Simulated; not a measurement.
# What PBE and PBE0 cost for AlGeH4OCl

AlGeH4OCl (SMILES [OH][Al]([Cl])[GeH3]) has 8 atoms, and is taken here as neutral and with spin multiplicity 1. A geometry optimisation at the PBE0/def2-SVP level (102 basis functions) took 16 s, on 2 threads of an Intel Xeon 6975P-C (Granite Rapids).

Neighbour distances at the start include: Al–Ge 2.37 Å, Al–Cl 2.19 Å, Al–O 1.82 Å, Ge–H 1.55 to 1.60 Å. Geometry optimisations, computed with an electronic-structure code. Settings: def2-SVP (102 functions). Each one ran with 2 threads of an Intel Xeon 6975P-C (Granite Rapids).
- PBE: 13 s; energy −2856.11737 hartree, dipole 0.86 D
- PBE0: 16 s; energy −2856.23993 hartree, dipole 0.89 D

No cost ratio is given, since the runs differ in settings.

The PBE0 run was launched with `dft run input.yaml --threads 2 --pin off --max-ram 3072MiB --backend cpu --events-out ev --progress --plain --runs-dir out`.

Each time is the wall time of a single run on a host shared with other jobs, which makes it rough. The times of the program are those of a development build of December 2026. Unless noted, its times include a search for a lower state from other starts. The results hold for the settings shown, and need not be converged.
